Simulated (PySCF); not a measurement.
# The cost of calculations on C2H9F3Ge3

C2H9F3Ge3 (SMILES FC(F)(F)[CH2][GeH2][GeH2][GeH3]) has 17 atoms, and is taken here as neutral and with spin multiplicity 1. An NMR calculation at the PBE0/pcSseg-1 level (253 basis functions) took 85 s in PySCF, on 1 thread of an Arm Neoverse V1.

Neighbour distances include: Ge–Ge 2.42 Å, Ge–C 1.98 Å, C–F 1.34 Å, C–C 1.50 Å. NMR calculations, computed with PySCF 2.14.0 (with in-house routines). Settings: pcSseg-1 (253 functions); density fitting. Each one ran with 1 thread of an Arm Neoverse V1.

| Method | Mean C shielding (ppm) | Mean H shielding (ppm) | HOMO–LUMO gap (eV) | Wall time | Notes |
| --- | --- | --- | --- | --- | --- |
| PBE0 | 108.1 | 27.93 | 7.83 | 85 s | also field gradients and fields on a grid |
| WP04 | 91.8 | 28.56 | 7.03 | 63 s |  |

No cost ratio is given, since the runs differ in settings.

Times are wall-clock times, each measured once on a host shared with other jobs, which makes it rough. Results belong to these settings; their convergence is not shown here.
